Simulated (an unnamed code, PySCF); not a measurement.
# C2H12SSi3: results and run times by method

C2H12SSi3 (SMILES [SiH3]CC[SiH2]S[SiH3]) has 18 atoms, and is taken here as neutral and with spin multiplicity 1. A run at the CCSD(T)/def2-SVP level (160 basis functions) took 29 s in the unnamed code, on 4 threads of an Arm Neoverse V1.

Neighbour distances include: Si–S 2.14 to 2.16 Å, Si–C 1.90 Å, C–C 1.53 Å, Si–H 1.45 to 1.47 Å. NMR calculations with field gradients, run with PySCF 2.14.0 (with in-house routines). Settings: density fitting. Each one ran with 1 thread of an Arm Neoverse V2.
- PBE (6-311G**, 212 functions): mean C shielding 177.5 ppm, mean H shielding 28.56 ppm, HOMO–LUMO gap 5.11 eV
- LC-ωPBE (3-21G, 94 functions; continuum solvent, tetrahydrofuran): mean C shielding 210.5 ppm, mean H shielding 30.17 ppm, HOMO–LUMO gap 12.07 eV
- PBE0 (pcSseg-1, 190 functions): mean C shielding 179.9 ppm, mean H shielding 28.53 ppm, HOMO–LUMO gap 7.22 eV

No ratio to PBE/6-311G** is drawn for LC-ωPBE/3-21G or PBE0/pcSseg-1, since the runs differ in settings.

Another geometry was used too. Neighbour distances include: Si–S 2.15 to 2.16 Å, Si–C 1.88 to 1.89 Å, C–C 1.53 Å, Si–H 1.49 to 1.50 Å. Single points, computed with the unnamed code. Each one ran with 4 threads of an Arm Neoverse V1.
- MP2 (def2-TZVPP, 398 functions; 22 frozen orbitals): 13 s; energy −1348.09214 hartree, correlation energy −0.91084 hartree
- CCSD(T) (def2-SVP, 160 functions; 22 frozen orbitals): 29 s; energy −1347.49318 hartree, correlation energy −0.84604 hartree

No cost ratio is given, since the runs differ in settings.

Another geometry was used too. Neighbour distances include: Si–S 2.14 to 2.15 Å, Si–C 1.89 to 1.90 Å, C–C 1.53 Å, Si–H 1.45 to 1.47 Å. Single point, computed with the unnamed code. Settings: def2-SVP (160 functions); no search from other starts. r²SCAN-D4 took 2.5 s on 4 threads of an Arm Neoverse V1. Result: energy −1349.52808 hartree.

The CCSD(T)/def2-SVP run was launched with `dft run input.yaml --threads 4 --pin off --max-ram 7830MiB --events-out events.jsonl --progress --plain --runs-dir runs`.

Times are wall-clock times, each measured once on a shared host, where other jobs can slow it. The times of the unnamed code are those of a development build of December 2026. Unless noted, its times include a search for a lower state from other starts. Results belong to these settings; their convergence is not shown here.
